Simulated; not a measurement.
# What PBE and CCSD(T) cost for ReS2

ReS2 has 3 atoms, and is taken here with a charge of −1 and with spin multiplicity 1. A run at the CCSD(T)/def2-TZVPD level (135 basis functions) took 42 s, on 2 threads of an AMD EPYC 9R14 (Zen 4), building on an earlier run. Every run below took under a minute.

Neighbour distances: Re–S 2.07 Å. Single points, run with an electronic-structure code. Settings: def2-TZVPD (135 functions); core potential. Hardware for each run: 2 threads of an AMD EPYC 9R14 (Zen 4).
- PBE-D4 (no search from other starts; started from an earlier run): 1.4 s; energy −874.50198 hartree
- r²SCAN-D4 (no search from other starts; started from an earlier run): 3.4 s; energy −874.76934 hartree, HOMO–LUMO gap 0.43 eV
- PBE0-D4: 4.2 s; energy −874.49072 hartree, HOMO–LUMO gap 2.23 eV
- CCSD(T) (10 frozen orbitals; no search from other starts; started from an earlier run): 42 s; energy −873.45299 hartree, correlation energy −0.80924 hartree

No ratio to PBE-D4 is drawn for r²SCAN-D4, PBE0-D4 or CCSD(T), because of different settings or a start from an earlier run. The highest filled level lies above zero in at least one run, where the extra charge is then held only by the finite basis.

The CCSD(T) run was launched with `dft run in.yaml --threads 2 --pin off --events-out ev --progress --plain --max-ram 4352MiB`.

Times are wall-clock times, each measured once on a shared host, where other jobs can slow it. The program was a development build of December 2026, and later builds may differ in speed. Unless noted, its times include a search for a lower state from other starts. The results hold for the settings shown, and need not be converged.
